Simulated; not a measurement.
# What PBEsol and HSE06 cost for Ca3Pb5S8

The system is a periodic cell of composition Ca3Pb5S8. A run at the HSE06 level (64 atoms, 1×1×1 k mesh) took 23 s, on one NVIDIA GB200 GPU and 8 threads of an Arm Neoverse V2. Every run below took under a minute.

Cell: 64 atoms, space group P1, edges of 11.626 Å, angles of 90°, 24.56 Å³ per atom. Single point with forces, populations and analysis of states, computed with an electronic-structure code. Settings: plane waves to 420 eV with PAW; a 1×1×1 k mesh; no spin polarisation. HSE06 took 23 s on one NVIDIA GB200 GPU and 8 threads of an Arm Neoverse V2. Result: gap 1.57 eV, largest force 0.229 eV/Å.

Starting cell: 64 atoms, space group P1, edges of 11.597 Å, angles of 90°, 24.37 Å³ per atom. Relaxation of the atoms and part of the cell, run with an electronic-structure code. Further output: populations. Settings: plane waves to 420 eV with PAW; a 1×1×1 shifted k mesh; no spin polarisation; symmetry off. PBEsol took 5.5 s on one NVIDIA GB200 GPU and 8 threads of an Arm Neoverse V2. Result: relaxed volume 24.56 Å³/atom, gap 2.00 eV.

The HSE06 run was launched with `dft run in.yaml --threads 8 --pin off --max-ram 118750MiB --runs-dir r --events-out ev --progress --plain --backend cuda --devices 0, --max-vram 170GiB`.

Each time is the wall time of a single run on a host shared with other jobs, which makes it rough. Other jobs may have used the GPU too. The times of the program are those of a development build of December 2026. Gaps are read on the k mesh, which can miss the band edges. The results hold for the settings shown, and need not be converged.
